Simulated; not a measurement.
# What HF and r²SCAN cost for CHBSi2

CHBSi2 has 5 atoms, and is taken here as neutral and with spin multiplicity 1. A run at the r²SCAN-D4/def2-SVP level (69 basis functions) finished in 5.7 s, on 1 thread of an Intel Xeon at 2.5 GHz (Skylake/Cascade Lake). Every run below took under ten seconds.

Neighbour distances: Si–C 1.75 Å, B–Si 1.89 Å, B–C 1.37 Å, Si–H 1.50 Å. Single points, computed with an electronic-structure code. Each run used 1 thread of an Intel Xeon at 2.5 GHz (Skylake/Cascade Lake).

| Method | Basis | Energy (hartree) | HOMO–LUMO gap (eV) | Wall time | Notes |
| --- | --- | --- | --- | --- | --- |
| r²SCAN-D4 | def2-SVP (69 functions) | −642.03441 | 0.89 | 5.7 s | no search from other starts |
| HF | STO-3G (29 functions) | −633.31087 | – | 1.2 s |  |

No cost ratio is given, since the runs differ in settings. A busy host probably lengthened the run of r²SCAN-D4/def2-SVP.

The r²SCAN-D4/def2-SVP run was launched with `dft run input.yaml --threads 1 --pin off --max-ram 2610MiB --events-out events.jsonl --progress --plain --runs-dir runs`.

Each time is the wall time of a single run on a host shared with other jobs, which makes it rough. The program was a development build of December 2026, and later builds may differ in speed. Unless noted, its times include a search for a lower state from other starts. The results hold for the settings shown, and need not be converged.
